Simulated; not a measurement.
# How long does r²SCAN take for Mg3NiSe4?

The system is a crystal of composition Mg3NiSe4. A run at the r²SCAN level (8 atoms, 12×12×4 k mesh) needed 5.0 min, on 1 thread of an Intel Xeon at 2.7 GHz, building on an earlier run. Every run below took under ten minutes.

Cell: 8 atoms, space group P-3m1, edges of 3.842, 3.842 and 12.408 Å, angles of 90°, 90° and 120°, 19.82 Å³ per atom. Single points with bands on a path and populations, run with an electronic-structure code. Settings: a 12×12×4 k mesh; spin-polarised; started from an earlier run. Each run used 1 thread of an Intel Xeon at 2.7 GHz.

| Method | Basis | Gap (eV) | Pressure (GPa) | Largest force (eV/Å) | Net moment (μB) | Wall time | Notes |
| --- | --- | --- | --- | --- | --- | --- | --- |
| PBE | PAW, 420 eV | 0.17 | 0.0 | 0.006 | 2.00 | 5.7 min | also forces, stress, DOS, Bader charges and fields on a grid |
| r²SCAN | PAW, 500 eV | 1.05 | – | – | 2.00 | 5.0 min |  |

No ratio is drawn from the two times, since the runs differ in settings.

The r²SCAN run was launched with `dft run input.yaml --threads 1 --pin off --max-ram 2560MiB --backend cpu --events-out ev --progress --plain --runs-dir out`.

Each time is the wall time of a single run on a host shared with other jobs, which makes it rough. The times of the program are those of a development build of December 2026. With spin, its times can include a search for a lower state. Gaps are read on the k mesh, which can miss the band edges. Some runs may not have reached the lowest state. Results belong to these settings; their convergence is not shown here.
